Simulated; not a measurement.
# The cost of calculations on CH3F2InO

CH3F2InO has 8 atoms, and is taken here with a charge of −1 and with spin multiplicity 2. A run at the ωB97/def2-TZVP level (192 basis functions) needed 15 s, on 2 threads of an AMD EPYC 7R13 (Zen 3).

Neighbour distances include: In–F 1.93 to 1.98 Å, In–C 2.17 Å, C–O 1.39 Å, O–H 0.97 Å. Single points with forces, run with an electronic-structure code. Settings: unrestricted. Each run used 2 threads of an AMD EPYC 7R13 (Zen 3).

| Method | Basis | Energy (hartree) | Wall time | Notes |
| --- | --- | --- | --- | --- |
| BLYP | x2c-TZVPPall (226 functions) | −6196.46250 | 9.5 s |  |
| ωB97 | def2-TZVP (192 functions) | −505.13069 | 15 s | density fitting; core potential |

No ratio is drawn from the two times, since the runs differ in settings.

The ωB97/def2-TZVP run was launched with `dft run in.yaml --threads 2 --pin off --events-out ev --progress --plain --max-ram 32768MiB --backend cpu`.

Each time is the wall time of a single run on a host shared with other jobs, which makes it rough. The times of the program are those of a development build of December 2026. Unless noted, its times include a search for a lower state from other starts. The results hold for the settings shown, and need not be converged.
